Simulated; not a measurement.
# C4H10OSi: results and run times by method

C4H10OSi (SMILES C=C(C)CO[SiH3]) has 16 atoms, and is taken here as neutral and with spin multiplicity 1. A run at the r²SCAN-D4/def2-SVP level (138 basis functions) finished in 2.8 s, on 4 threads of an Arm Neoverse N1. Every run below took under ten seconds.

Neighbour distances include: Si–O 1.62 Å, C–O 1.39 Å, C–C 1.32 to 1.51 Å, Si–H 1.45 to 1.47 Å. Single points, computed with an electronic-structure code. Each run used 4 threads of an Arm Neoverse N1.

| Method | Basis | Energy (hartree) | Wall time | Notes |
| --- | --- | --- | --- | --- |
| r²SCAN-D4 | def2-SVP (138 functions) | −522.72156 | 2.8 s | no search from other starts |
| HF | STO-3G (44 functions) | −514.86235 | 0.26 s |  |

No ratio is drawn from the two times, since the runs differ in settings.

The r²SCAN-D4/def2-SVP run was launched with `dft run input.yaml --threads 4 --pin off --max-ram 7830MiB --events-out events.jsonl --progress --plain --runs-dir runs`.

Times are wall-clock times, each measured once on a shared host, where other jobs can slow it. The program was a development build of December 2026, and later builds may differ in speed. Unless noted, its times include a search for a lower state from other starts. The results hold for the settings shown, and need not be converged.
